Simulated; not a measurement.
# The cost of calculations on SiHO2F

SiHO2F (SMILES F.O=[Si]=O) has 5 atoms, and is taken here as neutral and with spin multiplicity 1. A run at the r²SCAN-D4/def2-SVP level (65 basis functions) finished in 3.9 s, on 1 thread of an Intel Xeon at 2.5 GHz (Skylake/Cascade Lake).

Neighbour distances: Si–O 1.49 Å, F–H 0.95 Å. No bond of normal length joins HF and SiO2, which come within 1.64 Å. Single points, computed with an electronic-structure code. Each one ran with 1 thread of an Intel Xeon at 2.5 GHz (Skylake/Cascade Lake).

| Method | Basis | Energy (hartree) | Wall time | Notes |
| --- | --- | --- | --- | --- |
| r²SCAN-D4 | def2-SVP (65 functions) | −539.94522 | 3.9 s | no search from other starts |
| HF | STO-3G (25 functions) | −531.71934 | 0.74 s |  |

No cost ratio is given, since the runs differ in settings. A busy host probably lengthened the run of r²SCAN-D4/def2-SVP.

The r²SCAN-D4/def2-SVP run was launched with `dft run input.yaml --threads 1 --pin off --max-ram 2610MiB --events-out events.jsonl --progress --plain --runs-dir runs`.

Each time is the wall time of a single run on a shared host, where other jobs can slow it. The program was a development build of December 2026, and later builds may differ in speed. Unless noted, its times include a search for a lower state from other starts. Results belong to these settings; their convergence is not shown here.
